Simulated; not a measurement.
# The cost of calculations on SiH3SeOCl

SiH3SeOCl (SMILES O[SiH](Cl)[SeH]) has 7 atoms, and is taken here as neutral and with spin multiplicity 1. A run at the CCSD(T)/def2-TZVPP level (205 basis functions) finished in 79 s, on 4 threads of an Arm Neoverse V2.

Neighbour distances include: Si–Se 2.27 Å, Si–Cl 2.05 Å, Si–O 1.63 Å, Se–H 1.47 Å. Single points, computed with an electronic-structure code. Each run used 4 threads of an Arm Neoverse V2.

| Method | Basis | Energy (hartree) | Correlation energy (hartree) | HOMO–LUMO gap (eV) | Dipole (D) | Wall time | Notes |
| --- | --- | --- | --- | --- | --- | --- | --- |
| LDA | def2-TZVPP (205 functions) | −3221.85235 | – | 4.89 | – | 1.1 s |  |
| revPBE-D4 | def2-TZVPP (205 functions) | −3228.11298 | – | 4.96 | – | 1.8 s |  |
| B97M-V | def2-TZVPP (205 functions) | −3227.81364 | – | 5.49 | – | 8.0 s |  |
| r²SCAN-D4 | def2-TZVPP (205 functions) | −3228.36798 | – | 5.49 | 0.85 | 4.6 s | also forces |
| HSE06-D4 | def2-TZVPP (205 functions) | −3227.82223 | – | 6.20 | – | 3.2 s |  |
| PBE0-D4 | def2-TZVPP (205 functions) | −3227.83708 | – | 6.98 | – | 2.9 s |  |
| r²SCANh-D4 | def2-TZVPP (205 functions) | −3228.35755 | – | 6.23 | – | 5.5 s |  |
| B2PLYP | def2-TZVPP (205 functions) | −3227.79159 | – | – | – | 4.4 s | 20 frozen orbitals |
| MP2 | def2-QZVPP (376 functions) | −3226.33435 | −1.17648 | – | – | 16 s | 20 frozen orbitals |
| RPA@PBE | def2-TZVPP (205 functions) | −3226.32854 | −1.30233 | – | – | 3.6 s | 20 frozen orbitals |
| CCSD(T) | def2-TZVPP (205 functions) | −3225.97315 | −0.88838 | – | – | 79 s | 20 frozen orbitals |

With matching settings and hardware, B2PLYP/def2-TZVPP took about 3.9 times as long as LDA/def2-TZVPP, RPA@PBE/def2-TZVPP about 3.3 times and CCSD(T)/def2-TZVPP about 71 times. No ratio to LDA/def2-TZVPP is drawn for r²SCAN-D4/def2-TZVPP or MP2/def2-QZVPP, since the runs differ in settings.

The CCSD(T)/def2-TZVPP run was launched with `dft run in.yaml --threads 4 --pin off --events-out ev --progress --plain --max-ram 10444MiB`.

Each time is the wall time of a single run on a shared host, where other jobs can slow it. The program was a development build of December 2026, and later builds may differ in speed. Unless noted, its times include a search for a lower state from other starts. The results hold for the settings shown, and need not be converged.
